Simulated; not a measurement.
# The cost of calculations on CdSi15C16H

The system is a supercell of composition CdSi15C16H. A run at the HSE06 level (33 atoms, 1×1×1 shifted k mesh) needed 36 s, on 8 threads of an Arm Neoverse V2, building on an earlier run. Every run below took under a minute.

Cell: 33 atoms, edges of 6.188, 6.188 and 10.129 Å, angles of 90°, 90° and 120°, 10.18 Å³ per atom. Single points with forces, run with an electronic-structure code. Settings: a 1×1×1 shifted k mesh; spin-polarised; total moment held. Each run used 8 threads of an Arm Neoverse V2.
- LDA (plane waves to 420 eV with PAW (an earlier set)): 3.0 s; gap 0.32 eV, largest force 0.343 eV/Å, net moment 1.00 μB
- PBE (plane waves to 550 eV with PAW (an earlier set)): 4.3 s; gap 0.44 eV, largest force 0.032 eV/Å, net moment 1.00 μB
- r²SCAN (plane waves to 500 eV with PAW (an earlier set)): 7.0 s; gap 0.72 eV, largest force 0.314 eV/Å, net moment 1.00 μB
- HSE06 (plane waves to 420 eV with PAW (an earlier set); started from an earlier run; also populations, field gradients and analysis of states): 36 s; largest force 0.270 eV/Å

No ratio to PBE is drawn for r²SCAN or HSE06, since the runs differ in settings. At one k point in this cell, the results of HSE06 may be off.

The HSE06 run was launched with `dft run input.yaml --threads 8 --pin off --max-ram 19783MiB --backend cpu --events-out ev --progress --plain --runs-dir out`.

Each time is the wall time of a single run on a shared host, where other jobs can slow it. The times of the program are those of a development build of December 2026. With spin, its times can include a search for a lower state. Gaps lie between the cell's highest filled and lowest empty level on the k mesh. The 1×1×1 mesh is coarse, and a denser one would cost more. The results hold for the settings shown, and need not be converged.
